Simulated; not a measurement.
# CFOS at 4 levels of theory: results, times and hardware

CFOS (SMILES O=C(F)[S-]) has 4 atoms, and is taken here with a charge of −1 and with spin multiplicity 1. A run at the CCSD(T)/def2-SVPD level (93 basis functions) needed 20 s, on 1 thread of an AMD EPYC (Zen 3).

Neighbour distances: C–S 1.70 Å, C–F 1.44 Å, C–O 1.21 Å. Single points, run with an electronic-structure code. Each run used 1 thread of an AMD EPYC (Zen 3).

| Method | Basis | Energy (hartree) | Correlation energy (hartree) | HOMO–LUMO gap (eV) | Wall time | Notes |
| --- | --- | --- | --- | --- | --- | --- |
| PBE0 | def2-TZVPD (163 functions) | −611.19885 | – | 5.11 | 12 s | also forces |
| MP2 | def2-TZVPPD (168 functions) | −610.68141 | −0.82072 | – | 9.6 s | 8 frozen orbitals |
| CCSD(T) | def2-SVPD (93 functions) | −610.18030 | −0.69980 | – | 20 s | 8 frozen orbitals |

No ratio to PBE0/def2-TZVPD is drawn for MP2/def2-TZVPPD or CCSD(T)/def2-SVPD, since the runs differ in settings.

Another geometry was used too. Neighbour distances: C–S 1.65 Å, C–F 1.45 Å, C–O 1.20 Å. Single point, computed with an electronic-structure code. Settings: def2-SVPD (93 functions); no search from other starts. r²SCAN-D4 took 5.1 s on 1 thread of an AMD EPYC (Zen 3). Result: energy −611.05951 hartree.

The CCSD(T)/def2-SVPD run was launched with `dft run input.yaml --threads 1 --pin off --max-ram 2610MiB --events-out events.jsonl --progress --plain --runs-dir runs`.

Times are wall-clock times, each measured once on a shared host, where other jobs can slow it. The times of the program are those of a development build of December 2026. Unless noted, its times include a search for a lower state from other starts. The results hold for the settings shown, and need not be converged.
